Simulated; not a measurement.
# Timings for C5H6Cl2O2: r²SCAN, CCSD(T) and more

C5H6Cl2O2 (SMILES O=C(Cl)CCCC(=O)Cl) has 15 atoms, and is taken here as neutral and with spin multiplicity 1. A run at the CCSD(T)/def2-SVP level (164 basis functions) needed 77 s, on 4 threads of an Arm Neoverse V1. Every run below took under five minutes.

Neighbour distances: C–Cl 1.79 Å, C–O 1.19 Å, C–C 1.50 to 1.52 Å, C–H 1.10 Å. Single points, run with an electronic-structure code. Each one ran with 4 threads of an Arm Neoverse V1.
- MP2 (def2-TZVPP, 385 functions; 17 frozen orbitals): 16 s; energy −1263.39010 hartree, correlation energy −1.65654 hartree
- CCSD(T) (def2-SVP, 164 functions; 17 frozen orbitals): 77 s; energy −1262.43549 hartree, correlation energy −1.41612 hartree

No ratio is drawn from the two times, since the runs differ in settings.

Another geometry was used too. Neighbour distances: C–Cl 1.77 Å, C–O 1.19 Å, C–C 1.49 to 1.53 Å, C–H 1.09 Å. Single point, run with an electronic-structure code. Settings: def2-SVP (164 functions); no search from other starts. r²SCAN-D4 took 2.7 s on 4 threads of an Arm Neoverse V1. Result: energy −1264.23101 hartree.

The CCSD(T)/def2-SVP run was launched with `dft run input.yaml --threads 4 --pin off --max-ram 7830MiB --events-out events.jsonl --progress --plain --runs-dir runs`.

Times are wall-clock times, each measured once on a host shared with other jobs, which makes it rough. The times of the program are those of a development build of December 2026. Unless noted, its times include a search for a lower state from other starts. The results hold for the settings shown, and need not be converged.
